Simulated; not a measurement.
# Timings for ZnGa95N96: r²SCAN and HSE06

The system is a supercell of composition ZnGa95N96 with a charge of −1 per cell. A run at the HSE06 level (192 atoms, 1×1×1 shifted k mesh) finished in 5.2 min, on one NVIDIA GB300 GPU and 8 threads of an Arm Neoverse V2. Every run below took under ten minutes.

Cell: 192 atoms, edges of 12.731, 16.538 and 10.371 Å, angles of 90°, 11.37 Å³ per atom. Single points with forces, populations and analysis of states, computed with an electronic-structure code. Settings: a 1×1×1 shifted k mesh; no spin polarisation; symmetry off. Each run used one NVIDIA GB300 GPU and 8 threads of an Arm Neoverse V2.
- r²SCAN (plane waves to 500 eV with PAW): 19 s; gap 3.00 eV, largest force 0.144 eV/Å
- HSE06 (plane waves to 420 eV with PAW): 5.2 min; gap 3.88 eV, largest force 0.228 eV/Å

No ratio is drawn from the two times, since the runs differ in settings.

The HSE06 run was launched with `dft run in.yaml --threads 8 --pin off --max-ram 118750MiB --runs-dir r --events-out ev --progress --plain --backend cuda --devices 0,`.

Times are wall-clock times, each measured once on a shared host, where other jobs can slow it. Other jobs may have used the GPU too. The program was a development build of December 2026, and later builds may differ in speed. Gaps lie between the cell's highest filled and lowest empty level on the k mesh. Results belong to these settings; their convergence is not shown here.
